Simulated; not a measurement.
# How long does CCSD(T) take for MgAlH2S?

MgAlH2S has 5 atoms, and is taken here as neutral and with spin multiplicity 2. A run at the CCSD(T)/def2-TZVPP level (144 basis functions) finished in 29 s, on 2 threads of an Arm Neoverse V1.

Neighbour distances include: Al–S 2.14 Å, Mg–S 2.34 Å, Mg–Al 2.93 Å, Al–H 1.59 Å. Single points, computed with an electronic-structure code. Settings: def2-TZVPP (144 functions); unrestricted. Each one ran with 2 threads of an Arm Neoverse V1.

| Method | Energy (hartree) | Correlation energy (hartree) | Wall time | Notes |
| --- | --- | --- | --- | --- |
| PBE-D4 | −841.51678 | – | 2.7 s |  |
| r²SCAN-D4 | −841.87156 | – | 9.5 s |  |
| B3LYP-D4 | −842.01713 | – | 4.1 s |  |
| PBE0-D4 | −841.59146 | – | 3.9 s |  |
| ωB97M-V | −841.88919 | – | 16 s |  |
| CCSD(T) | −840.77395 | −0.49055 | 29 s | 11 frozen orbitals |

No ratio to PBE-D4 is drawn for the higher levels, because of different settings or searches for a lower state.

The CCSD(T) run was launched with `dft run in.yaml --threads 2 --pin off --events-out ev --progress --plain --max-ram 4352MiB`.

Times are wall-clock times, each measured once on a host shared with other jobs, which makes it rough. The times of the program are those of a development build of December 2026. Unless noted, its times include a search for a lower state from other starts. Results belong to these settings; their convergence is not shown here.
